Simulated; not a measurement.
# The cost of calculations on HfPH3Cl3F

HfPH3Cl3F has 9 atoms, and is taken here as neutral and with spin multiplicity 1. A geometry optimisation at the PBE0-D4/def2-SVP level (133 basis functions) needed 21 s, on 4 threads of an Intel Xeon 6975P-C (Granite Rapids). Every run below took under a minute.

Neighbour distances at the start: Hf–Cl 2.32 to 2.33 Å, Hf–P 2.57 Å, P–H 1.43 Å, F–H 0.93 Å. No bond of normal length joins HfPH2Cl3 and HF, which come within 2.62 Å. Geometry optimisation, run with an electronic-structure code. Settings: def2-SVP (133 functions); core potential. PBE0-D4 took 21 s on 4 threads of an Intel Xeon 6975P-C (Granite Rapids). Result: energy −1870.57850 hartree, dipole 2.17 D.

Neighbour distances at the start: Hf–Cl 2.36 Å, Hf–P 2.59 Å, P–H 1.41 Å, F–H 0.91 Å. No bond of normal length joins HfPH2Cl3 and HF, which come within 2.62 Å. Geometry optimisation, computed with an electronic-structure code. Settings: def2-SVP (133 functions); core potential. HF took 24 s on 2 threads of an Arm Neoverse V2. Result: energy −1867.54371 hartree, dipole 2.98 D.

The PBE0-D4 run was launched with `dft run input.yaml --threads 4 --pin off --max-ram 5120MiB --backend cpu --events-out ev --progress --plain --runs-dir out`.

Each time is the wall time of a single run on a host shared with other jobs, which makes it rough. The program was a development build of December 2026, and later builds may differ in speed. Unless noted, its times include a search for a lower state from other starts. Results belong to these settings; their convergence is not shown here.
